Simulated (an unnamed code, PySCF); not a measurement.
# Timings for C7H13: r²SCAN, CCSD(T) and more

C7H13 (SMILES C[C+]1CCC(C)C1) has 20 atoms, and is taken here with a charge of +1 and with spin multiplicity 1. A run at the CCSD(T)/def2-SVP level (163 basis functions) finished in 57 s in the unnamed code, on 4 threads of an Arm Neoverse V2.

Neighbour distances: C–C 1.46 to 1.55 Å, C–H 1.11 to 1.13 Å. Single points, computed with the unnamed code. Each one ran with 4 threads of an Arm Neoverse V2.
- MP2 (def2-TZVPP, 399 functions; 7 frozen orbitals): 12 s; energy −273.64790 hartree, correlation energy −1.16200 hartree
- CCSD(T) (def2-SVP, 163 functions; 7 frozen orbitals): 57 s; energy −273.27047 hartree, correlation energy −1.07881 hartree

No ratio is drawn from the two times, since the runs differ in settings.

Another geometry was used too. Neighbour distances: C–C 1.45 to 1.54 Å, C–H 1.10 to 1.12 Å. NMR calculation, computed with PySCF 2.14.0 (with in-house routines). Settings: pcSseg-1 (184 functions); density fitting; continuum solvent, methanol; PBE0 on 1 thread of an Arm Neoverse V1. Result: mean C shielding 96.4 ppm, mean H shielding 28.33 ppm, HOMO–LUMO gap 6.03 eV.

Another geometry was used too. Neighbour distances: C–C 1.45 to 1.54 Å, C–H 1.09 to 1.10 Å. Single point, run with the unnamed code. Settings: def2-SVP (163 functions); no search from other starts. r²SCAN-D4 took 2.8 s on 4 threads of an Arm Neoverse V2. Result: energy −273.91653 hartree.

The CCSD(T)/def2-SVP run was launched with `dft run input.yaml --threads 4 --pin off --max-ram 7830MiB --events-out events.jsonl --progress --plain --runs-dir runs`.

Each time is the wall time of a single run on a shared host, where other jobs can slow it. The unnamed code was a development build of December 2026, and later builds may differ in speed. Unless noted, its times include a search for a lower state from other starts. The results hold for the settings shown, and need not be converged.
